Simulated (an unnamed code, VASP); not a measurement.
How long does HSE06 take for Al36N37?

The system is a supercell of composition Al36N37. A run at the HSE06 level (73 atoms, 1×1×1 shifted k mesh) finished in 90 s in the unnamed code, on 8 threads of an Intel Xeon Platinum 8559C (Emerald Rapids).

Cell: 73 atoms, edges of 9.389, 9.389 and 10.035 Å, angles of 90°, 90° and 120°, 10.49 Å³ per atom. Single points with forces, run with the unnamed code. Settings: a 1×1×1 shifted k mesh; spin-polarised; total moment held. Each run used 8 threads of an Intel Xeon Platinum 8559C (Emerald Rapids).

Method  Basis                         Gap (eV)  Largest force (eV/Å)  Net moment (μB)  Wall time
r²SCAN  PAW (an earlier set), 500 eV  1.17      0.148                 1.00             13 s
HSE06   PAW (an earlier set), 420 eV  2.27      0.655                 1.00             90 s

No ratio is drawn from the two times, since the runs differ in settings.

Another structure of this composition: 73 atoms, edges of 9.391, 9.391 and 10.036 Å, angles of 90°, 90° and 120°, 10.50 Å³ per atom. Single point with forces, stress and populations, run with VASP 6.6.1. Settings: plane waves to 520 eV with PAW (Al, N); a 1×1×1 k mesh; spin-polarised; PBE. Result: gap 1.28 eV, pressure 1.9 GPa, largest force 0.010 eV/Å, net moment 3.00 μB.

The HSE06 run was launched with:
    dft run input.yaml --threads 8 --pin off --max-ram 19783MiB --backend cpu --events-out ev --progress --plain --runs-dir out

Each time is the wall time of a single run on a shared host, where other jobs can slow it. The times of the unnamed code are those of a development build of December 2026. With spin, its times can include a search for a lower state. Gaps lie between the cell's highest filled and lowest empty level on the k mesh. The 1×1×1 mesh is coarse, and a denser one would cost more. The results hold for the settings shown, and need not be converged.
